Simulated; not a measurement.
# CH4B2O: results and run times by method

CH4B2O (SMILES B1BOC1) has 8 atoms, and is taken here as neutral and with spin multiplicity 1. A run at the CCSD(T)/def2-TZVPP level (180 basis functions) took 22 s, on 2 threads of an Intel Xeon 6975P-C (Granite Rapids). Every run below took under a minute.

Neighbour distances include: C–O 1.47 Å, B–O 1.37 Å, B–C 1.58 Å, B–B 1.73 Å. Single points, run with an electronic-structure code. Settings: def2-TZVPP (180 functions). Hardware for each run: 2 threads of an Intel Xeon 6975P-C (Granite Rapids).
- PBE-D4: 1.2 s; energy −165.23347 hartree
- r²SCAN-D4: 2.4 s; energy −165.35143 hartree
- B3LYP-D4: 2.3 s; energy −165.47177 hartree
- PBE0-D4: 2.2 s; energy −165.25142 hartree, HOMO–LUMO gap 4.98 eV
- ωB97M-V: 5.5 s; energy −165.38385 hartree
- CCSD(T) (4 frozen orbitals): 22 s; energy −165.09566 hartree, correlation energy −0.64514 hartree

At the same numerical settings on the same kind of machine, r²SCAN-D4 took about 1.9 times as long as PBE-D4, ωB97M-V about 4.4 times and CCSD(T) about 18 times.

The CCSD(T) run was launched with `dft run in.yaml --threads 2 --pin off --events-out ev --progress --plain --max-ram 4352MiB`.

Each time is the wall time of a single run on a host shared with other jobs, which makes it rough. The times of the program are those of a development build of December 2026. Unless noted, its times include a search for a lower state from other starts. Results belong to these settings; their convergence is not shown here.
